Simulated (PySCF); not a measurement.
ScF3 at 2 levels of theory: results, times and hardware

The system is ScF3 in a periodic box. A run at the G₀W₀@PBE0 level (4 atoms, 1×1×1 k mesh) finished in 44 s in PySCF, on 2 threads of an Intel Xeon at 2.7 GHz, building on an earlier run. Every run below took under a minute.

Cell: 4 atoms, edges of 11.000, 13.000 and 12.000 Å, angles of 90°. Single points, run with PySCF 2.14.0. Settings: Gaussian basis 6-31g* (all-electron); a 1×1×1 k mesh; no spin polarisation; integrals read from an earlier run. Each run used 2 threads of an Intel Xeon at 2.7 GHz.

Method     Gap (eV)  Correlation energy (eV/atom)  Wall time  Notes
RPA@PBE    –         −7.752                        53 s       8 frozen bands; time includes a second solve with a finite-size correction
G₀W₀@PBE0  13.03     –                             44 s       8 frozen bands

No ratio is drawn from the two times, because of a start from an earlier run. The 13.03 eV of G₀W₀@PBE0 is a quasiparticle gap; its starting point has 8.36 eV.

The G₀W₀@PBE0 run was launched with:
    OMP_NUM_THREADS=2 python -u run.py > log

Times are wall-clock times, each measured once on a shared host, where other jobs can slow it. Gaps lie between the cell's highest filled and lowest empty level on the k mesh. Results belong to these settings; their convergence is not shown here.
